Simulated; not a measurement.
# What HF and r²SCAN cost for CHF3

CHF3 (SMILES F.F[C]F) has 5 atoms, and is taken here as neutral and with spin multiplicity 1. A run at the r²SCAN-D4/def2-SVP level (61 basis functions) took 0.92 s, on 1 thread of an Arm Neoverse V2.

Neighbour distances: C–F 1.31 Å, F–H 0.94 Å. No bond of normal length joins CF2 and HF, which come within 2.22 Å. Single points, run with an electronic-structure code. Each one ran with 1 thread of an Arm Neoverse V2.

| Method | Basis | Energy (hartree) | Wall time | Notes |
| --- | --- | --- | --- | --- |
| r²SCAN-D4 | def2-SVP (61 functions) | −337.71810 | 0.92 s | no search from other starts |
| HF | STO-3G (21 functions) | −331.97768 | 0.08 s |  |

No ratio is drawn from the two times, since the runs differ in settings.

The r²SCAN-D4/def2-SVP run was launched with `dft run input.yaml --threads 1 --pin off --max-ram 2610MiB --events-out events.jsonl --progress --plain --runs-dir runs`.

Times are wall-clock times, each measured once on a host shared with other jobs, which makes it rough. The times of the program are those of a development build of December 2026. Unless noted, its times include a search for a lower state from other starts. Results belong to these settings; their convergence is not shown here.
